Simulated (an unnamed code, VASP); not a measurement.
# Timings for Al3Sb2N: PBE and r²SCAN

The system is a crystal of composition Al3Sb2N. A run at the r²SCAN level (6 atoms, 12×12×4 k mesh) finished in 15 min in VASP, with 1 MPI rank on an AMD EPYC (Zen 5).

Cell: 6 atoms, space group P3m1, edges of 3.948, 3.948 and 9.972 Å, angles of 90°, 90° and 120°, 22.43 Å³ per atom. Single points with forces and stress, run with VASP 6.6.1. Settings: a 12×12×4 k mesh; no spin polarisation. Each one ran with 1 MPI rank on an AMD EPYC (Zen 5).
- PBE (plane waves to 600 eV with PAW (Al, N, Sb)): 2.7 min; no gap, pressure 1.8 GPa, largest force 0.249 eV/Å
- r²SCAN (plane waves to 660 eV with PAW (Al, N, Sb)): 15 min; no gap, pressure 0.1 GPa, largest force 0.103 eV/Å

No ratio is drawn from the two times, since the runs differ in settings. The time of r²SCAN includes a first step with PBE, which took 3.7 min.

Starting cell: 6 atoms, space group P3m1, edges of 3.970, 3.970 and 10.063 Å, angles of 90°, 90° and 120°, 22.89 Å³ per atom. Relaxation of cell and atoms, computed with the unnamed code. Settings: plane waves to 500 eV with PAW; a 6×6×2 k mesh; no spin polarisation; r²SCAN. Result: relaxed volume 22.43 Å³/atom, no gap.

Each step of the r²SCAN (VASP) run was launched with `mpirun -np 1 vasp_std > vasp.out`.

Each time is the wall time of a single run on a shared host, where other jobs can slow it. Results belong to these settings; their convergence is not shown here.
